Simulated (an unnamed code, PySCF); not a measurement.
# C5H6FP: results and run times by method

C5H6FP (SMILES Cc1cc[pH]c1F) has 13 atoms, and is taken here as neutral and with spin multiplicity 1. A run at the CCSD(T)/def2-SVP level (132 basis functions) needed 15 s in the unnamed code, on 4 threads of an Arm Neoverse V2.

Neighbour distances include: C–P 1.82 to 1.83 Å, C–F 1.34 Å, C–C 1.36 to 1.50 Å, P–H 1.43 Å. Single points, computed with the unnamed code. Each run used 4 threads of an Arm Neoverse V2.
- MP2 (def2-TZVPP, 312 functions; 11 frozen orbitals): 6.6 s; energy −634.28456 hartree, correlation energy −1.19787 hartree
- CCSD(T) (def2-SVP, 132 functions; 11 frozen orbitals): 15 s; energy −633.68308 hartree, correlation energy −1.05368 hartree

No cost ratio is given, since the runs differ in settings.

Another geometry was used too. Neighbour distances include: C–P 1.81 to 1.82 Å, C–F 1.35 Å, C–C 1.34 to 1.49 Å, P–H 1.40 Å. NMR calculation with field gradients, computed with PySCF 2.14.0 (with in-house routines). Settings: pcSseg-1 (156 functions); density fitting; PBE0. Result: mean C shielding 66.1 ppm, mean H shielding 27.55 ppm, HOMO–LUMO gap 5.45 eV.

Neighbour distances include: C–P 1.81 to 1.82 Å, C–F 1.35 Å, C–C 1.34 to 1.49 Å, P–H 1.40 Å. Single point, run with the unnamed code. Settings: def2-SVP (132 functions); no search from other starts. r²SCAN-D4 took 1.8 s on 4 threads of an Arm Neoverse V2. Result: energy −634.78542 hartree.

The CCSD(T)/def2-SVP run was launched with `dft run input.yaml --threads 4 --pin off --max-ram 7830MiB --events-out events.jsonl --progress --plain --runs-dir runs`.

Times are wall-clock times, each measured once on a host shared with other jobs, which makes it rough. The unnamed code was a development build of December 2026, and later builds may differ in speed. Unless noted, its times include a search for a lower state from other starts. The results hold for the settings shown, and need not be converged.
